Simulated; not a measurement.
What PBE and r²SCAN cost for Sc3Co2Ge3

The system is a crystal of composition Sc3Co2Ge3. A run at the r²SCAN level (16 atoms, 6×6×2 k mesh) needed 31 s, on 6 threads of an Intel Xeon Platinum 8488C (Sapphire Rapids).

Starting cell: 16 atoms, space group Cmcm, edges of 5.366, 5.366 and 13.228 Å, angles of 90°, 90° and 135.8°, 16.59 Å³ per atom. Relaxation of cell and atoms, computed with an electronic-structure code. Settings: plane waves to 420 eV with PAW; a 10×10×4 k mesh; no spin polarisation. PBE took 11 min on 4 threads of an Intel Xeon at 2.5 GHz (Skylake/Cascade Lake). Result: relaxed volume 16.58 Å³/atom, no gap.

Another cell: 16 atoms, space group Cmcm, edges of 5.367, 5.367 and 13.243 Å, angles of 90°, 90° and 135.3°, 16.76 Å³ per atom. Single point with forces, stress and fields on a grid, run with an electronic-structure code. Settings: plane waves to 500 eV with PAW (an earlier set); a 6×6×2 k mesh; no spin polarisation. r²SCAN took 31 s on 6 threads of an Intel Xeon Platinum 8488C (Sapphire Rapids). Result: no gap, pressure −3.8 GPa, largest force 0.690 eV/Å.

The forces show that the atoms are well away from equilibrium.

The r²SCAN run was launched with:
    dft run input.yaml --threads 6 --pin off --max-ram 14336MiB --backend cpu --events-out ev --progress --plain --runs-dir out

Each time is the wall time of a single run on a shared host, where other jobs can slow it. The program was a development build of December 2026, and later builds may differ in speed. Results belong to these settings; their convergence is not shown here.
